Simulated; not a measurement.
# The cost of calculations on C3H8GeS2

C3H8GeS2 (SMILES CC(=S)[CH2][GeH2][SH]) has 14 atoms, and is taken here as neutral and with spin multiplicity 1. A run at the CCSD(T)/def2-SVP level (150 basis functions) needed 56 s, on 2 threads of an Intel Xeon at 2.7 GHz. Every run below took under a minute.

Neighbour distances include: Ge–S 2.23 Å, Ge–C 1.98 Å, C–S 1.64 Å, C–C 1.49 Å. Single points, computed with an electronic-structure code. Each run used 2 threads of an Intel Xeon at 2.7 GHz.

| Method | Basis | Energy (hartree) | Correlation energy (hartree) | Wall time | Notes |
| --- | --- | --- | --- | --- | --- |
| MP2 | def2-TZVPP (337 functions) | −2989.88815 | −1.11972 | 31 s | 22 frozen orbitals |
| CCSD(T) | def2-SVP (150 functions) | −2989.10756 | −1.00867 | 56 s | 22 frozen orbitals |

No cost ratio is given, since the runs differ in settings.

Another geometry was used too. Neighbour distances include: Ge–S 2.20 Å, Ge–C 2.02 Å, C–S 1.63 Å, C–C 1.47 to 1.49 Å. Single point, computed with an electronic-structure code. Settings: def2-SVP (150 functions); no search from other starts. r²SCAN-D4 took 4.8 s on 2 threads of an Intel Xeon at 2.7 GHz. Result: energy −2991.80830 hartree, HOMO–LUMO gap 2.53 eV.

The CCSD(T)/def2-SVP run was launched with `dft run input.yaml --threads 2 --pin off --max-ram 5220MiB --events-out events.jsonl --progress --plain --runs-dir runs`.

Times are wall-clock times, each measured once on a shared host, where other jobs can slow it. The program was a development build of December 2026, and later builds may differ in speed. Unless noted, its times include a search for a lower state from other starts. Results belong to these settings; their convergence is not shown here.
